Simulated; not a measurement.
# How long does r²SCAN take for TaSn2?

The system is a crystal of composition TaSn2. A run at the r²SCAN level (3 atoms, 12×12×6 k mesh) finished in 20 s, on 1 thread of an Intel Xeon Platinum 8259CL (Cascade Lake).

Starting cell: 3 atoms, space group P4/mmm, edges of 3.232, 3.232 and 6.725 Å, angles of 90°, 23.42 Å³ per atom. Relaxation of cell and atoms, computed with an electronic-structure code. Settings: plane waves to 420 eV with PAW; a 12×12×6 k mesh; no spin polarisation. PBE took 41 s on 1 thread of an Intel Xeon Platinum 8259CL (Cascade Lake). Result: relaxed volume 23.39 Å³/atom, no gap.

Another cell: 3 atoms, space group P4/mmm, edges of 3.230, 3.230 and 6.726 Å, angles of 90°, 23.39 Å³ per atom. Single point with forces and stress, computed with an electronic-structure code. Settings: plane waves to 500 eV with PAW; a 12×12×6 k mesh; no spin polarisation. r²SCAN took 20 s on 1 thread of an Intel Xeon Platinum 8259CL (Cascade Lake). Result: no gap, pressure −2.3 GPa, largest force 0.042 eV/Å.

The r²SCAN run was launched with `dft run input.yaml --threads 1 --pin off --max-ram 2560MiB --backend cpu --events-out ev --progress --plain --runs-dir out`.

Each time is the wall time of a single run on a host shared with other jobs, which makes it rough. The program was a development build of December 2026, and later builds may differ in speed. Results belong to these settings; their convergence is not shown here.
